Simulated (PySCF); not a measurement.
# What BLYP and PBE0 cost for Eu4S4

Eu4S4 has 8 atoms, and is taken here as neutral and with spin multiplicity 1. A run at the PBE0 level (196 basis functions) finished in 24 s in PySCF, on 4 threads of an AMD EPYC 7R43 (Zen 3), building on an earlier run. Every run below took under a minute.

Neighbour distances: Eu–Eu 3.95 Å, Eu–S 2.86 Å. Single points with forces, computed with PySCF 2.14.0. Settings: Eu lcecp-0-SVP with ECP53, S def2-SVP (196 functions); density fitting; 7 f electrons in the core, outside the multiplicity; started from an earlier run. Hardware for each run: 4 threads of an AMD EPYC 7R43 (Zen 3).
- BLYP: 25 s; energy −1710.18264 hartree, HOMO–LUMO gap 2.68 eV
- CAM-B3LYP: 34 s; energy −1710.22173 hartree, HOMO–LUMO gap 5.96 eV
- PBE0: 24 s; energy −1709.75555 hartree, HOMO–LUMO gap 4.35 eV
- ωB97X: 36 s; energy −1710.34807 hartree, HOMO–LUMO gap 7.83 eV

No ratio to BLYP is drawn for CAM-B3LYP, PBE0 or ωB97X, because of a start from an earlier run.

The PBE0 run was launched with `OMP_NUM_THREADS=4 python run.py`.

Each time is the wall time of a single run on a shared host, where other jobs can slow it. The results hold for the settings shown, and need not be converged.
